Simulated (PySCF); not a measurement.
# What PBE and CCSD(T) cost for Cl2

Cl2 has 2 atoms, and is taken here as neutral and with spin multiplicity 1. A run at the CCSD(T)/aug-cc-pVTZ level (100 basis functions) needed 18 s in PySCF, on 1 thread of an Arm Neoverse V1. Every run below took under a minute.

No bond of normal length joins Cl and Cl, which come within 2.66 Å. Single points, run with PySCF 2.14.0 (with in-house routines).

| Method | Basis | Energy (hartree) | Correlation energy (hartree) | HOMO–LUMO gap (eV) | Wall time | Hardware | Notes |
| --- | --- | --- | --- | --- | --- | --- | --- |
| PBE-D3(BJ) | ma-def2-TZVP (82 functions) | −919.96527 | – | 0.49 | 1.6 s | 1 thread, Arm Neoverse N1 | density fitting |
| HF | aug-cc-pVTZ (100 functions) | −918.91642 | – | 9.98 | 0.27 s | 1 thread, Arm Neoverse V1 | density fitting |
| B3LYP-D3(BJ) | ma-def2-TZVP (82 functions) | −920.36574 | – | 2.35 | 0.94 s | 1 thread, Arm Neoverse N1 | density fitting |
| HSE06 | ma-def2-TZVP (82 functions) | −920.05709 | – | 2.02 | 1.9 s | 1 thread, Arm Neoverse N1 | density fitting |
| PBE0-D3(BJ) | jun-cc-pV(T+d)Z (96 functions) | −920.03526 | – | 2.81 | 1.1 s | 1 thread, Arm Neoverse N1 | density fitting |
| MP2 | aug-cc-pVTZ (100 functions) | −919.32116 | −0.40468 | – | 1.7 s | 1 thread, Arm Neoverse V1 | 10 frozen orbitals |
| CCSD(T) | aug-cc-pVTZ (100 functions) | −919.38553 | −0.46906 | – | 18 s | 1 thread, Arm Neoverse V1 | 10 frozen orbitals |

No ratio to PBE-D3(BJ)/ma-def2-TZVP is drawn for the higher levels, because of different hardware or settings or a very short run. MP2/aug-cc-pVTZ gives 86 % of the correlation energy of CCSD(T)/aug-cc-pVTZ.

Times are wall-clock times, each measured once on a host shared with other jobs, which makes it rough. The results hold for the settings shown, and need not be converged.
